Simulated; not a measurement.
# C2H7InO: results and run times by method

C2H7InO (SMILES C[O][InH][CH3]) has 11 atoms, and is taken here as neutral and with spin multiplicity 3, which need not be its ground state. A run at the B2GP-PLYP/ANO-RCC-VTZP level (256 basis functions) needed 2.5 min, on 4 threads of an Arm Neoverse V2. Every run below took under five minutes.

Neighbour distances include: In–O 1.99 Å, In–C 2.21 Å, C–O 1.40 Å, In–H 1.75 Å. Single point, run with an electronic-structure code. Settings: def2-SVP (103 functions); unrestricted; no search from other starts; core potential. r²SCAN-D4 took 6.9 s on 2 threads of an Arm Neoverse V1. Result: energy −345.45707 hartree.

Another geometry was used too. Neighbour distances include: In–O 2.00 Å, In–C 2.14 Å, C–O 1.40 Å, In–H 1.71 Å. Single point with forces, computed with an electronic-structure code. Settings: ANO-RCC-VTZP (256 functions); unrestricted. B2GP-PLYP (21 frozen orbitals) took 2.5 min on 4 threads of an Arm Neoverse V2. Result: energy −6035.57958 hartree.

The B2GP-PLYP/ANO-RCC-VTZP run was launched with `dft run in.yaml --threads 4 --pin off --events-out ev --progress --plain --max-ram 10444MiB`.

Times are wall-clock times, each measured once on a shared host, where other jobs can slow it. The times of the program are those of a development build of December 2026. Unless noted, its times include a search for a lower state from other starts. Results belong to these settings; their convergence is not shown here.
